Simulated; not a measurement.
The cost of calculations on AuSi7

AuSi7 has 8 atoms, and is taken here with a charge of −1 and with spin multiplicity 1. A run at the PBE0-D4/def2-TZVP level (299 basis functions) took 11 s, on 6 threads of an Intel Xeon at 2.7 GHz. Every run below took under a minute.

Neighbour distances: Au–Si 2.50 to 2.52 Å, Si–Si 2.38 to 2.49 Å. Single points, run with an electronic-structure code. Settings: def2-TZVP (299 functions); no search from other starts; core potential. Each one ran with 6 threads of an Intel Xeon at 2.7 GHz.

Method        Energy (hartree)  HOMO–LUMO gap (eV)  Wall time  Notes
PBE-D4        −2161.42913       0.09                3.9 s      started from an earlier run
CAM-B3LYP-D4  −2162.26194       3.07                17 s       started from an earlier run
PBE0-D4       −2161.52553       1.28                11 s

No ratio to PBE-D4 is drawn for CAM-B3LYP-D4 or PBE0-D4, because of different settings or a start from an earlier run.

The PBE0-D4 run was launched with:
    dft run in.yaml --threads 6 --pin off --events-out ev --progress --plain --max-ram 7833MiB

Each time is the wall time of a single run on a host shared with other jobs, which makes it rough. The program was a development build of December 2026, and later builds may differ in speed. Results belong to these settings; their convergence is not shown here.
